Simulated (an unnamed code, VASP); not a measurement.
# What r²SCAN cost for PbGeH6

The system is a crystal of composition PbGeH6. A relaxation of cell and atoms at the r²SCAN+rVV10 level (8 atoms, 8×6×6 k mesh) needed 2.0 min in the unnamed code, on 4 threads of an Arm Neoverse V1.

Starting cell: 8 atoms, space group Amm2, edges of 3.104, 7.232 and 7.232 Å, angles of 40.7°, 90° and 90°, 13.23 Å³ per atom. Relaxation of cell and atoms, run with the unnamed code. Further output: fields on a grid. Settings: plane waves to 500 eV with PAW; an 8×6×6 k mesh; no spin polarisation. r²SCAN+rVV10 took 2.0 min on 4 threads of an Arm Neoverse V1. Result: relaxed volume 12.57 Å³/atom, no gap.

The cell is the same as at the start above. Single point with forces and stress, run with VASP 6.6.1. Settings: plane waves to 500 eV with PAW (Ge_d, H, Pb_d); a 6×4×4 k mesh; no spin polarisation; PBEsol with 1 MPI rank on an Intel Xeon. Result: no gap, pressure −0.2 GPa, largest force 0.023 eV/Å.

The r²SCAN+rVV10 run was launched with `dft run input.yaml --threads 4 --pin off --max-ram 4608MiB --backend cpu --events-out ev --progress --plain --runs-dir out`.

Times are wall-clock times, each measured once on a shared host, where other jobs can slow it. The unnamed code was a development build of December 2026, and later builds may differ in speed. The results hold for the settings shown, and need not be converged.
